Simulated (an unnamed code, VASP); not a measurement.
# What r²SCAN cost for Hf2O

The system is a crystal of composition Hf2O. A relaxation of cell and atoms at the r²SCAN level (6 atoms, 6×6×2 k mesh) finished in 34 min in VASP, with 1 MPI rank on an Intel Xeon Platinum 8259CL (Cascade Lake).

Starting cell: 6 atoms, space group P6_3/mmc, edges of 3.181, 3.181 and 11.045 Å, angles of 90°, 90° and 120°, 16.13 Å³ per atom. Relaxation of cell and atoms, computed with VASP 6.6.1. Settings: plane waves to 600 eV with PAW (Hf_pv, O); a 6×6×2 k mesh; no spin polarisation. r²SCAN took 34 min with 1 MPI rank on an Intel Xeon Platinum 8259CL (Cascade Lake). Result: relaxed volume 15.34 Å³/atom, no gap.

The time of r²SCAN includes a first step with PBE, which took 1.8 min.

Starting cell: 6 atoms, space group P6_3/mmc, edges of 3.148, 3.148 and 10.972 Å, angles of 90°, 90° and 120°, 15.69 Å³ per atom. Relaxation of cell and atoms, run with the unnamed code. Settings: plane waves to 420 eV with PAW; a 6×6×2 k mesh; no spin polarisation. PBEsol result: relaxed volume 15.23 Å³/atom, no gap.

Each step of the r²SCAN run was launched with `mpirun -np 1 vasp_std > vasp.out`.

Each time is the wall time of a single run on a host shared with other jobs, which makes it rough. The results hold for the settings shown, and need not be converged.
